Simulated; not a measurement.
# CFSi at 17 levels of theory: results, times and hardware

CFSi has 3 atoms, and is taken here as neutral and with spin multiplicity 2. A run at the CCSD(T)/def2-QZVPP level (184 basis functions) finished in 44 s, on 4 threads of an Arm Neoverse V2. Every run below took under a minute.

Neighbour distances: Si–C 1.69 Å, C–F 1.28 Å. Single points, run with an electronic-structure code.

| Method | Basis | Energy (hartree) | Correlation energy (hartree) | Dipole (D) | Wall time | Hardware | Notes |
| --- | --- | --- | --- | --- | --- | --- | --- |
| PBE | cc-pVDZ (46 functions) | −427.01034 | – | – | 1.2 s | 1 thread, Arm Neoverse V2 | unrestricted |
| B97M-V | cc-pVDZ (46 functions) | −427.18842 | – | – | 6.0 s | 1 thread, Arm Neoverse V2 | unrestricted |
| r²SCAN | cc-pVDZ (46 functions) | −427.20419 | – | 0.31 | 3.5 s | 1 thread, Arm Neoverse V2 | unrestricted; also forces |
| HF | cc-pVDZ (46 functions) | −426.10151 | – | – | 0.84 s | 1 thread, Arm Neoverse V2 | unrestricted |
| B3LYP | cc-pVDZ (46 functions) | −427.31183 | – | – | 1.7 s | 1 thread, Arm Neoverse V2 | unrestricted |
| PBE0 | cc-pVDZ (46 functions) | −427.02991 | – | 0.09 | 1.6 s | 1 thread, Arm Neoverse V2 | unrestricted; also forces |
| r²SCANh | cc-pVDZ (46 functions) | −427.19301 | – | – | 3.9 s | 1 thread, Arm Neoverse V2 | unrestricted |
| B2PLYP | cc-pVDZ (46 functions) | −427.05846 | – | – | 2.4 s | 1 thread, Arm Neoverse V2 | 7 frozen orbitals; unrestricted |
| RPA@PBE | cc-pVDZ (46 functions) | −426.66465 | −0.59908 | – | 1.7 s | 1 thread, Arm Neoverse V2 | 7 frozen orbitals; unrestricted |
| CCSD(T) | 6-31G (31 functions) | −426.26579 | −0.26167 | – | 0.63 s | 1 thread, Arm Neoverse V2 | 7 frozen orbitals; unrestricted; density fitting |
| CCSD(T) | def2-TZVPP (104 functions) | −426.67106 | −0.50800 | – | 10 s | 1 × NVIDIA H100 + 2 threads, AMD EPYC 7R13 (Zen 3) | 7 frozen orbitals; unrestricted |
| CCSD(T) | def2-QZVPP (184 functions) | −426.72185 | −0.54445 | – | 44 s | 4 threads, Arm Neoverse V2 | 7 frozen orbitals; unrestricted |
| CCSDT(Q) | cc-pVDZ (46 functions) | −426.51118 | −0.40967 | – | 47 s | 1 thread, Arm Neoverse V2 | 7 frozen orbitals; unrestricted |
| full CI | STO-3G (19 functions) | −421.01967 | – | – | 1.7 s | 1 thread, Arm Neoverse V2 | 7 frozen orbitals; restricted open-shell |

No ratio to PBE/cc-pVDZ is drawn for the higher levels, because of different hardware or settings or searches for a lower state. ⟨S²⟩ of the unrestricted determinant reaches 1.17, against 0.75 for a pure spin state. The T1 diagnostic reaches 0.069, so coupled cluster is less dependable here than usual.

Neighbour distances at the start: Si–C 1.69 Å, C–F 1.28 Å. Geometry optimisations, run with an electronic-structure code. Settings: def2-TZVPP (104 functions); unrestricted. Each one ran with 2 threads of an Intel Xeon Platinum 8488C (Sapphire Rapids).

| Method | Energy (hartree) | Correlation energy (hartree) | Dipole (D) | Wall time | Notes |
| --- | --- | --- | --- | --- | --- |
| PBE-D4 | −427.07558 | – | 0.05 | 6.3 s |  |
| r²SCAN-D4 | −427.26617 | – | 0.01 | 10 s |  |
| B3LYP-D4 | −427.37888 | – | 0.36 | 5.8 s |  |
| B2PLYP | −427.15054 | – | – | 22 s | 7 frozen orbitals |
| MP2 | −426.61692 | −0.45822 | – | 17 s | 7 frozen orbitals |

No ratio to PBE-D4 is drawn for the higher levels, because of different settings or possibly different numbers of steps. ⟨S²⟩ of the unrestricted determinant reaches 0.92, against 0.75 for a pure spin state.

Another geometry was used too. Neighbour distances: Si–C 1.65 Å, C–F 1.27 Å. The geometry need not be a minimum. Single points, computed with an electronic-structure code. Settings: cc-pVDZ (46 functions). Hardware for each run: 1 thread of an Arm Neoverse V2.

| Method | Energy (hartree) | Wall time | Notes |
| --- | --- | --- | --- |
| PBE | −427.00637 | 7.0 s | unrestricted |
| SC-NEVPT2(3,8) | −426.46350 | 12 s | frozen core; restricted open-shell |

No cost ratio is given, since the runs differ in settings.

The CCSD(T)/def2-QZVPP run was launched with `dft run in.yaml --threads 4 --pin off --events-out ev --progress --plain --max-ram 9574MiB`.

Times are wall-clock times, each measured once on a host shared with other jobs, which makes it rough. Other jobs may have used the GPU too. The times of the program are those of a development build of December 2026. Unless noted, its times include a search for a lower state from other starts. The results hold for the settings shown, and need not be converged.
